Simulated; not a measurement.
# LiB63P63 at 3 levels of theory: results, times and hardware

The system is a supercell of composition LiB63P63. A run at the HSE06 level (127 atoms, 1×1×1 shifted k mesh) needed 71 s, on one NVIDIA H100 GPU and 4 threads of an AMD EPYC 7R13 (Zen 3), building on an earlier run. Every run below took under five minutes.

Cell: 127 atoms, edges of 12.864 Å, angles of 60°, 11.85 Å³ per atom. Single points with forces, computed with an electronic-structure code. Settings: spin-polarised; total moment held. Each one ran with one NVIDIA H100 GPU and 4 threads of an AMD EPYC 7R13 (Zen 3).

| Method | Basis | k mesh | Gap (eV) | Largest force (eV/Å) | Net moment (μB) | Wall time | Notes |
| --- | --- | --- | --- | --- | --- | --- | --- |
| PBE | PAW (an earlier set), 420 eV | 2×2×2 shifted | none | 0.338 | 1.00 | 32 s | started from an earlier run; also populations, field gradients and analysis of states |
| r²SCAN | PAW (an earlier set), 500 eV | 2×2×2 shifted | none | 0.332 | 1.00 | 11 s |  |
| HSE06 | PAW (an earlier set), 420 eV | 1×1×1 shifted | – | 0.206 | – | 71 s | started from an earlier run; also populations, field gradients and analysis of states |

No ratio to PBE is drawn for r²SCAN or HSE06, since the runs differ in settings. At one k point in this cell, the results of HSE06 may be off.

Times are wall-clock times, each measured once on a host shared with other jobs, which makes it rough. Other jobs may have used the GPU too. The program was a development build of December 2026, and later builds may differ in speed. With spin, its times can include a search for a lower state. Results belong to these settings; their convergence is not shown here.
